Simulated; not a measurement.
# Timings for C2H2F2Te: HF and r²SCAN

C2H2F2Te (SMILES C=C(F)[Te]F) has 7 atoms, and is taken here as neutral and with spin multiplicity 1. A run at the r²SCAN-D4/def2-SVP level (92 basis functions) needed 6.9 s, on 1 thread of an AMD EPYC (Zen 3).

Neighbour distances include: Te–F 1.99 Å, C–Te 2.12 Å, C–F 1.35 Å, C–C 1.31 Å. Single points, run with an electronic-structure code. Each run used 1 thread of an AMD EPYC (Zen 3).

| Method | Basis | Energy (hartree) | Wall time | Notes |
| --- | --- | --- | --- | --- |
| r²SCAN-D4 | def2-SVP (92 functions) | −544.81759 | 6.9 s | no search from other starts; core potential |
| HF | STO-3G (49 functions) | −6819.08962 | 1.8 s |  |

No ratio is drawn from the two times, since the runs differ in settings.

The r²SCAN-D4/def2-SVP run was launched with `dft run input.yaml --threads 1 --pin off --max-ram 2610MiB --events-out events.jsonl --progress --plain --runs-dir runs`.

Times are wall-clock times, each measured once on a host shared with other jobs, which makes it rough. The times of the program are those of a development build of December 2026. Unless noted, its times include a search for a lower state from other starts. Results belong to these settings; their convergence is not shown here.
